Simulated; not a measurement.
# The cost of calculations on B3N3H5

B3N3H5 has 11 atoms, and is taken here as neutral and with spin multiplicity 2. A run at the MP2/def2-SVP level (109 basis functions) took 1.4 s, on 1 thread of an AMD EPYC 9R45 (Zen 5). Every run below took under ten seconds.

Neighbour distances: B–N 1.42 to 1.43 Å, N–H 1.01 Å, B–H 1.21 Å. Single points, computed with an electronic-structure code. Settings: def2-SVP (109 functions); unrestricted. Each run used 1 thread of an AMD EPYC 9R45 (Zen 5).

| Method | Energy (hartree) | Correlation energy (hartree) | Wall time | Notes |
| --- | --- | --- | --- | --- |
| PBE | −241.48870 | – | 2.1 s |  |
| r²SCAN | −241.67331 | – | 4.5 s |  |
| HF | −240.33863 | – | 1.2 s |  |
| B3LYP | −241.82566 | – | 2.8 s |  |
| PBE0-D4 | −241.53016 | – | 2.8 s |  |
| ωB97M-V | −241.71734 | – | 8.4 s |  |
| MP2 | −241.04858 | −0.70995 | 1.4 s | 6 frozen orbitals |

No ratio to PBE is drawn for the higher levels, because of different settings or searches for a lower state.

The MP2 run was launched with `dft run in.yaml --threads 1 --pin off --max-ram 3480MiB --events-out events.jsonl --progress --plain --runs-dir runs`.

Times are wall-clock times, each measured once on a shared host, where other jobs can slow it. The times of the program are those of a development build of December 2026. Unless noted, its times include a search for a lower state from other starts. Results belong to these settings; their convergence is not shown here.
